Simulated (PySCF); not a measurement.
# Timings for C8H12N: CAM-B3LYP and PBE0

C8H12N (SMILES Cc1cc(C)[nH+]c(C)c1) has 21 atoms, and is taken here with a charge of +1 and with spin multiplicity 1. An NMR calculation at the PBE0/pcSseg-1 level (213 basis functions) needed 33 s in PySCF, on 1 thread of an Arm Neoverse V2.

Neighbour distances: C–N 1.35 to 1.36 Å, C–C 1.38 to 1.49 Å, N–H 1.02 Å, C–H 1.09 to 1.10 Å. NMR calculations, run with PySCF 2.14.0 (with in-house routines). Settings: pcSseg-1 (213 functions); density fitting. Each run used 1 thread of an Arm Neoverse V2.

| Method | Mean C shielding (ppm) | Mean H shielding (ppm) | HOMO–LUMO gap (eV) | Wall time | Notes |
| --- | --- | --- | --- | --- | --- |
| CAM-B3LYP | 77.2 | 27.15 | 8.36 | 44 s |  |
| PBE0 | 82.2 | 27.03 | 6.08 | 33 s | continuum solvent, tetrahydrofuran |

No cost ratio is given, since the runs differ in settings.

Times are wall-clock times, each measured once on a host shared with other jobs, which makes it rough. The results hold for the settings shown, and need not be converged.
